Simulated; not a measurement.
# The cost of calculations on Si127S

The system is a supercell of composition Si127S with a charge of −1 per cell. A run at the HSE06 level (128 atoms, 1×1×1 shifted k mesh) took 4.6 min, on one NVIDIA GB300 GPU and 8 threads of an Arm Neoverse V2. Every run below took under five minutes.

Cell: 128 atoms, edges of 15.366 Å, angles of 60°, 20.04 Å³ per atom. Single points with forces, populations and analysis of states, run with an electronic-structure code. Settings: a 1×1×1 shifted k mesh; spin-polarised; symmetry off. Each one ran with one NVIDIA GB300 GPU and 8 threads of an Arm Neoverse V2.

| Method | Basis | Gap (eV) | Largest force (eV/Å) | Net moment (μB) | Wall time |
| --- | --- | --- | --- | --- | --- |
| r²SCAN | PAW, 500 eV | none | 0.079 | 0.54 | 30 s |
| HSE06 | PAW, 420 eV | – | 0.112 | – | 4.6 min |

No ratio is drawn from the two times, since the runs differ in settings. At one k point in this cell, the results of HSE06 may be off.

The HSE06 run was launched with `dft run in.yaml --threads 8 --pin off --max-ram 118750MiB --runs-dir r --events-out ev --progress --plain --backend cuda --devices 0,`.

Times are wall-clock times, each measured once on a host shared with other jobs, which makes it rough. Other jobs may have used the GPU too. The times of the program are those of a development build of December 2026. With spin, its times can include a search for a lower state. The 1×1×1 mesh is coarse, and a denser one would cost more. Results belong to these settings; their convergence is not shown here.
